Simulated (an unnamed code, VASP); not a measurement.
# How long does r²SCAN take for KCrO3?

The system is a crystal of composition KCrO3. A relaxation of cell and atoms at the r²SCAN+U level (5 atoms, 6×6×6 k mesh) took 34 min in VASP, with 1 MPI rank on a virtual AMD Turin.

Starting cell: 5 atoms, space group Pm-3m, edges of 3.689 Å, angles of 90°, 10.04 Å³ per atom. Relaxation of cell and atoms, run with VASP 6.6.1. Further output: populations. Settings: plane waves to 660 eV with PAW (Cr_pv, K_sv, O); a 6×6×6 k mesh; spin-polarised. r²SCAN+U (U = 1.9 eV on Cr) took 34 min with 1 MPI rank on a virtual AMD Turin. Result: relaxed volume 10.91 Å³/atom, no gap, net moment 1.00 μB.

The time of r²SCAN+U includes a first relaxation with PBE, which took 5.4 min. A busy host probably lengthened the run of r²SCAN+U.

Starting cell: 5 atoms, space group Pm-3m, edges of 3.713 Å, angles of 90°, 10.24 Å³ per atom. Relaxation of cell and atoms, run with the unnamed code. Settings: plane waves to 420 eV with PAW; a 5×5×5 k mesh; spin-polarised; PBE. Result: relaxed volume 10.81 Å³/atom, no gap, net moment 0.71 μB.

Each step of the r²SCAN+U run was launched with `mpirun -np 1 vasp_std > vasp.out`.

Each time is the wall time of a single run on a shared host, where other jobs can slow it. The results hold for the settings shown, and need not be converged.
